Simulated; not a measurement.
# Timings for AgBS2: PBE, HSE06 and more

The system is a crystal of composition AgBS2. A run at the HSE06 level (4 atoms, 6×6×6 k mesh) finished in 6.8 min, on 2 threads of an Intel Xeon Platinum 8259CL (Cascade Lake).

Cell: 4 atoms, space group R3m, edges of 6.930 Å, angles of 28.3°, 16.49 Å³ per atom. Single points with forces, stress and bands on a path, run with an electronic-structure code. Settings: no spin polarisation. Each one ran with 2 threads of an Intel Xeon Platinum 8259CL (Cascade Lake).

| Method | Basis | k mesh | Gap (eV) | Pressure (GPa) | Largest force (eV/Å) | Wall time | Notes |
| --- | --- | --- | --- | --- | --- | --- | --- |
| PBE | PAW, 420 eV | 8×8×8 | 0.57 | 1.3 | 0.185 | 8.8 s | also fields on a grid |
| r²SCAN | PAW, 500 eV | 8×8×8 | 0.81 | 0.0 | 0.001 | 20 s |  |
| HSE06 | PAW, 420 eV | 6×6×6 | 1.42 | −0.3 | 0.242 | 6.8 min | also fields on a grid |

No ratio to PBE is drawn for r²SCAN or HSE06, since the runs differ in settings.

The HSE06 run was launched with `dft run input.yaml --threads 2 --pin off --max-ram 2211MiB --backend cpu --events-out ev --progress --plain --runs-dir out`.

Times are wall-clock times, each measured once on a host shared with other jobs, which makes it rough. The times of the program are those of a development build of December 2026. Gaps are read on the k mesh, which can miss the band edges. Results belong to these settings; their convergence is not shown here.
